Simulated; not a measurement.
# How long does CCSD(T) take for CuN3H9?

CuN3H9 has 13 atoms, and is taken here with a charge of +1 and with spin multiplicity 1. A run at the CCSD(T)/def2-TZVP level (192 basis functions) finished in 67 s, on 4 threads of an Arm Neoverse V1, building on an earlier run.

Neighbour distances: Cu–N 2.04 Å, N–H 1.03 Å. Single points, run with an electronic-structure code. Settings: no search from other starts. Each run used 4 threads of an Arm Neoverse V1.

| Method | Basis | Energy (hartree) | Correlation energy (hartree) | HOMO–LUMO gap (eV) | Wall time | Notes |
| --- | --- | --- | --- | --- | --- | --- |
| BLYP-D4 | def2-TZVP (192 functions) | −1810.19465 | – | 3.17 | 1.9 s | started from an earlier run |
| PBE-D4 | def2-TZVP (192 functions) | −1809.70471 | – | 3.26 | 1.7 s | started from an earlier run |
| B97M-V | def2-TZVP (192 functions) | −1809.77711 | – | 3.50 | 7.5 s | started from an earlier run |
| r²SCAN-D4 | def2-TZVP (192 functions) | −1810.04434 | – | 3.82 | 3.2 s | started from an earlier run |
| HF | 6-31G (72 functions) | −1807.04944 | – | 12.34 | 0.40 s |  |
| CAM-B3LYP-D4 | def2-TZVP (192 functions) | −1810.18702 | – | 8.21 | 2.9 s | started from an earlier run |
| r²SCANh-D4 | def2-TZVP (192 functions) | −1810.01334 | – | 4.84 | 3.9 s | started from an earlier run |
| ωB97X-V | def2-TZVP (192 functions) | −1809.93667 | – | 10.24 | 7.5 s | started from an earlier run |
| PBE-QIDH | def2-TZVP (192 functions) | −1809.40174 | – | – | 4.2 s | 12 frozen orbitals; started from an earlier run |
| RPA@PBE | def2-TZVP (192 functions) | −1809.03312 | −1.62207 | – | 3.7 s | 12 frozen orbitals; started from an earlier run |
| CCSD(T) | def2-TZVP (192 functions) | −1808.61257 | −1.12841 | – | 67 s | 12 frozen orbitals; started from an earlier run |

No ratio to PBE-D4/def2-TZVP is drawn for the higher levels, because of a start from an earlier run.

The CCSD(T)/def2-TZVP run was launched with `dft run in.yaml --threads 4 --pin off --events-out ev --progress --plain --max-ram 3916MiB`.

Times are wall-clock times, each measured once on a host shared with other jobs, which makes it rough. The times of the program are those of a development build of December 2026. The results hold for the settings shown, and need not be converged.
